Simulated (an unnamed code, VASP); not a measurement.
# BaSeO4 at 3 levels of theory: results, times and hardware

The system is a periodic cell of composition BaSeO4. A run at the PBE0 level (24 atoms, 2×4×2 k mesh) needed 5.9 min in the unnamed code, on 6 threads of an Intel Xeon Platinum 8259CL (Cascade Lake).

Cell: 24 atoms, space group Pnma, edges of 9.100, 5.692 and 7.403 Å, angles of 90°, 15.98 Å³ per atom. Single points with forces, stress and field gradients, computed with VASP 6.6.1. Settings: a 3×4×4 k mesh; no spin polarisation.

| Method | Basis | Gap (eV) | Pressure (GPa) | Largest force (eV/Å) |
| --- | --- | --- | --- | --- |
| PBE | PAW (Ba_sv, O, Se), 520 eV | 4.05 | 4.6 | 0.757 |
| r²SCAN | PAW (Ba_sv, O, Se), 580 eV | 4.71 | 0.1 | 0.027 |

Another cell: 24 atoms, space group Pnma, edges of 9.050, 5.688 and 7.378 Å, angles of 90°, 15.83 Å³ per atom. Single points with forces, stress, DOS, Bader charges, populations and fields on a grid, computed with the unnamed code. Settings: no spin polarisation. Each run used 6 threads of an Intel Xeon Platinum 8259CL (Cascade Lake).

| Method | Basis | k mesh | Gap (eV) | Pressure (GPa) | Largest force (eV/Å) | Wall time | Notes |
| --- | --- | --- | --- | --- | --- | --- | --- |
| r²SCAN | PAW (an earlier set), 500 eV | 4×6×4 | 4.89 | 0.0 | 0.010 | 3.0 min | also bands on a path |
| PBE0 | PAW (an earlier set), 420 eV | 2×4×2 | 6.95 | −0.8 | 0.445 | 5.9 min |  |

No ratio is drawn from the two times, since the runs differ in settings.

Starting cell: 24 atoms, space group Pnma, edges of 8.993, 5.675 and 7.349 Å, angles of 90°, 15.63 Å³ per atom. Relaxation of cell and atoms, run with the unnamed code. Settings: plane waves to 500 eV with PAW (an earlier set); a 4×4×4 k mesh; no spin polarisation. r²SCAN took 4.0 min on 6 threads of an Intel Xeon Platinum 8259CL (Cascade Lake). Result: relaxed volume 15.83 Å³/atom, gap 4.89 eV.

The PBE0 run was launched with `dft run input.yaml --threads 6 --pin off --max-ram 14336MiB --backend cpu --events-out ev --progress --plain --runs-dir out`.

Times are wall-clock times, each measured once on a shared host, where other jobs can slow it. The unnamed code was a development build of December 2026, and later builds may differ in speed. Gaps are read on the k mesh, which can miss the band edges. Results belong to these settings; their convergence is not shown here.
